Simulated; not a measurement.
The cost of calculations on BHOCl2

BHOCl2 has 5 atoms, and is taken here as neutral and with spin multiplicity 3, which need not be its ground state. A run at the PBE0-D4/def2-TZVP level (142 basis functions) finished in 3.1 s, on 4 threads of an Intel Xeon Platinum 8488C (Sapphire Rapids). Every run below took under ten seconds.

Neighbour distances: B–Cl 1.75 to 1.76 Å, B–O 1.34 Å, O–H 0.96 Å. Single points, run with an electronic-structure code. Settings: def2-TZVP (142 functions); unrestricted; no search from other starts. Hardware for each run: 4 threads of an Intel Xeon Platinum 8488C (Sapphire Rapids).

Method     Energy (hartree)  Wall time  Notes
PBE-D4     −1020.56079       1.6 s      started from an earlier run
r²SCAN-D4  −1020.93207       3.0 s      started from an earlier run
PBE0-D4    −1020.62190       3.1 s

No ratio to PBE-D4 is drawn for r²SCAN-D4 or PBE0-D4, because of different settings or a start from an earlier run.

The PBE0-D4 run was launched with:
    dft run in.yaml --threads 4 --pin off --events-out ev --progress --plain --max-ram 3916MiB

Each time is the wall time of a single run on a shared host, where other jobs can slow it. The program was a development build of December 2026, and later builds may differ in speed. The results hold for the settings shown, and need not be converged.
